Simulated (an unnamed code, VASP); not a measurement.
# How long does HSE06 take for C10?

The system is a slab of composition C10. A run at the HSE06 level (10 atoms, 9×9×1 k mesh) needed 2.6 h in VASP, with 1 MPI rank on an Intel Xeon.

Cell: 10 atoms, edges of 2.525, 2.525 and 22.764 Å, angles of 90°, 90° and 120°. Single points with forces and stress, run with VASP 6.6.1. Settings: plane waves to 520 eV with PAW (C); no spin polarisation.

| Method | k mesh | Gap (eV) | Largest force (eV/Å) | Wall time | Hardware | Notes |
| --- | --- | --- | --- | --- | --- | --- |
| PBE | 12×12×1 | none | 0.019 | 2.8 min | 1 MPI rank, Intel Xeon (Emerald Rapids) |  |
| HSE06 | 9×9×1 | none | 0.373 | 2.6 h | 1 MPI rank, Intel Xeon | PRECFOCK = Fast |

No cost ratio is given, since the runs differ in hardware and settings. The time of HSE06 includes a first step with PBE, which took 74 s.

Another structure of this composition, at the start: 10 atoms, edges of 2.516, 2.516 and 22.005 Å, angles of 90°. Relaxation of the atoms, run with the unnamed code. Settings: plane waves to 500 eV with PAW (an earlier set); a 14×14×1 k mesh; no spin polarisation. r²SCAN+rVV10 result: no gap.

Each step of the HSE06 run was launched with `mpirun -np 1 vasp_std > vasp.out`.

Each time is the wall time of a single run on a shared host, where other jobs can slow it. The results hold for the settings shown, and need not be converged.
